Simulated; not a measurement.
# The cost of calculations on RbF2

RbF2 has 3 atoms, and is taken here as neutral and with spin multiplicity 2. A run at the CCSD(T)/def2-TZVPPD level (120 basis functions) took 24 s, on 4 threads of an Intel Xeon at 2.5 GHz, building on an earlier run. Every run below took under a minute.

Neighbour distances: Rb–F 2.56 Å. Single points, computed with an electronic-structure code. Settings: unrestricted; core potential. Hardware for each run: 4 threads of an Intel Xeon at 2.5 GHz.
- PBE-D4 (def2-TZVPD, 113 functions; no search from other starts; started from an earlier run): 3.4 s; energy −223.67222 hartree
- r²SCAN-D4 (def2-TZVPD, 113 functions; no search from other starts; started from an earlier run): 9.0 s; energy −223.78456 hartree
- PBE0-D4 (def2-TZVPD, 113 functions): 11 s; energy −223.64165 hartree
- CCSD(T) (def2-TZVPPD, 120 functions; 2 frozen orbitals; no search from other starts; started from an earlier run): 24 s; energy −223.33642 hartree, correlation energy −0.61466 hartree

No ratio to PBE-D4/def2-TZVPD is drawn for r²SCAN-D4/def2-TZVPD, PBE0-D4/def2-TZVPD or CCSD(T)/def2-TZVPPD, because of different settings or a start from an earlier run.

The CCSD(T)/def2-TZVPPD run was launched with `dft run in.yaml --threads 4 --pin off --events-out ev --progress --plain --max-ram 3916MiB`.

Each time is the wall time of a single run on a host shared with other jobs, which makes it rough. The times of the program are those of a development build of December 2026. Unless noted, its times include a search for a lower state from other starts. The results hold for the settings shown, and need not be converged.
